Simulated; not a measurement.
# C3H9O3Si: results and run times by method

C3H9O3Si has 16 atoms, and is taken here with a charge of −1 and with spin multiplicity 1. A run at the CCSD(T)/def2-TZVPPD level (432 basis functions) needed 39 s, on one NVIDIA H100 GPU and 2 threads of an AMD EPYC 7R13 (Zen 3).

Neighbour distances include: Si–O 1.70 to 1.93 Å, C–O 1.23 to 1.39 Å, C–C 1.52 Å, Si–H 1.50 to 1.55 Å. Single points, computed with an electronic-structure code.

| Method | Basis | Energy (hartree) | Correlation energy (hartree) | HOMO–LUMO gap (eV) | Wall time | Hardware | Notes |
| --- | --- | --- | --- | --- | --- | --- | --- |
| PBE-D4 | def2-TZVPPD (432 functions) | −634.61830 | – | – | 3.5 s | 1 × NVIDIA H100 + 2 threads, AMD EPYC 7R13 (Zen 3) |  |
| revPBE-D4 | def2-TZVPPD (432 functions) | −635.02543 | – | – | 4.9 s | 1 × NVIDIA H100 + 2 threads, AMD EPYC 7R13 (Zen 3) |  |
| B97M-V | def2-TZVPPD (432 functions) | −635.02042 | – | – | 7.5 s | 1 × NVIDIA H100 + 2 threads, AMD EPYC 7R13 (Zen 3) |  |
| r²SCAN-D4 | def2-TZVPPD (432 functions) | −634.95210 | – | – | 4.3 s | 1 × NVIDIA H100 + 2 threads, AMD EPYC 7R13 (Zen 3) |  |
| HF | STO-3G (48 functions) | −624.43019 | – | – | 0.36 s | 2 threads, AMD EPYC 7R13 (Zen 3) |  |
| B3LYP-D4 | def2-TZVPPD (432 functions) | −635.20979 | – | – | 3.9 s | 1 × NVIDIA H100 + 2 threads, AMD EPYC 7R13 (Zen 3) |  |
| HSE06-D4 | def2-TZVPPD (432 functions) | −634.63032 | – | – | 4.5 s | 1 × NVIDIA H100 + 2 threads, AMD EPYC 7R13 (Zen 3) |  |
| PBE0-D4 | def2-TZVPPD (432 functions) | −634.65545 | – | 5.89 | 4.0 s | 1 × NVIDIA H100 + 2 threads, AMD EPYC 7R13 (Zen 3) |  |
| B2PLYP | def2-TZVPPD (432 functions) | −634.78106 | – | – | 7.5 s | 1 × NVIDIA H100 + 2 threads, AMD EPYC 7R13 (Zen 3) | 11 frozen orbitals |
| MP2 | def2-QZVPPD (760 functions) | −634.09081 | −1.47546 | – | 8.0 s | 1 × NVIDIA H100 + 2 threads, AMD EPYC 7R13 (Zen 3) | 11 frozen orbitals |
| CCSD(T) | def2-TZVPPD (432 functions) | −634.07387 | −1.48264 | – | 39 s | 1 × NVIDIA H100 + 2 threads, AMD EPYC 7R13 (Zen 3) | 11 frozen orbitals |

No ratio to PBE-D4/def2-TZVPPD is drawn for the higher levels, because of different settings or a GPU on a shared host.

The CCSD(T)/def2-TZVPPD run was launched with `dft run in.yaml --threads 2 --pin off --events-out ev --progress --plain --max-ram 22528MiB --backend cuda --devices 0, --max-vram 18GiB`.

Times are wall-clock times, each measured once on a shared host, where other jobs can slow it. Other jobs may have used the GPU too. The program was a development build of December 2026, and later builds may differ in speed. Unless noted, its times include a search for a lower state from other starts. Results belong to these settings; their convergence is not shown here.
